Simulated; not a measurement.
# CdP4: results and run times by method

The system is a crystal of composition CdP4. A relaxation of cell and atoms at the r²SCAN level (5 atoms, 10×10×10 k mesh) finished in 2.0 min, on 1 thread of an Intel Xeon at 2.7 GHz. Every run below took under five minutes.

Starting cell: 5 atoms, space group Im-3m, edges of 5.137 Å, angles of 109.5°, 20.87 Å³ per atom. Relaxation of cell and atoms, run with an electronic-structure code. Settings: plane waves to 500 eV with PAW; a 10×10×10 k mesh; no spin polarisation. r²SCAN took 2.0 min on 1 thread of an Intel Xeon at 2.7 GHz. Result: relaxed volume 20.81 Å³/atom, no gap.

Starting cell: 5 atoms, space group Im-3m, edges of 5.170 Å, angles of 109.5°, 21.27 Å³ per atom. Relaxation of cell and atoms, run with an electronic-structure code. Settings: plane waves to 420 eV with PAW; a 10×10×10 k mesh; no spin polarisation. PBE took 40 s on 1 thread of an Arm Neoverse V1. Result: relaxed volume 21.08 Å³/atom, no gap.

The r²SCAN run was launched with `dft run input.yaml --threads 1 --pin off --max-ram 2560MiB --backend cpu --events-out ev --progress --plain --runs-dir out`.

Times are wall-clock times, each measured once on a host shared with other jobs, which makes it rough. The program was a development build of December 2026, and later builds may differ in speed. Results belong to these settings; their convergence is not shown here.
